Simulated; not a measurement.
# What HF and r²SCAN cost for AlSiNH2ClF

AlSiNH2ClF (SMILES N=[SiH][Al]([F])[Cl]) has 7 atoms, and is taken here as neutral and with spin multiplicity 1. A run at the r²SCAN-D4/def2-SVP level (92 basis functions) needed 4.5 s, on 1 thread of an Intel Xeon at 2.5 GHz (Skylake/Cascade Lake). Every run below took under ten seconds.

Neighbour distances include: Al–Cl 2.03 Å, Al–Si 2.40 Å, Al–F 1.66 Å, Si–N 1.62 Å. Single points, run with an electronic-structure code. Hardware for each run: 1 thread of an Intel Xeon at 2.5 GHz (Skylake/Cascade Lake).

| Method | Basis | Energy (hartree) | Wall time | Notes |
| --- | --- | --- | --- | --- |
| r²SCAN-D4 | def2-SVP (92 functions) | −1147.44470 | 4.5 s | no search from other starts |
| HF | STO-3G (39 functions) | −1132.19409 | 0.63 s |  |

No cost ratio is given, since the runs differ in settings.

The r²SCAN-D4/def2-SVP run was launched with `dft run input.yaml --threads 1 --pin off --max-ram 2610MiB --events-out events.jsonl --progress --plain --runs-dir runs`.

Each time is the wall time of a single run on a shared host, where other jobs can slow it. The program was a development build of December 2026, and later builds may differ in speed. Unless noted, its times include a search for a lower state from other starts. Results belong to these settings; their convergence is not shown here.
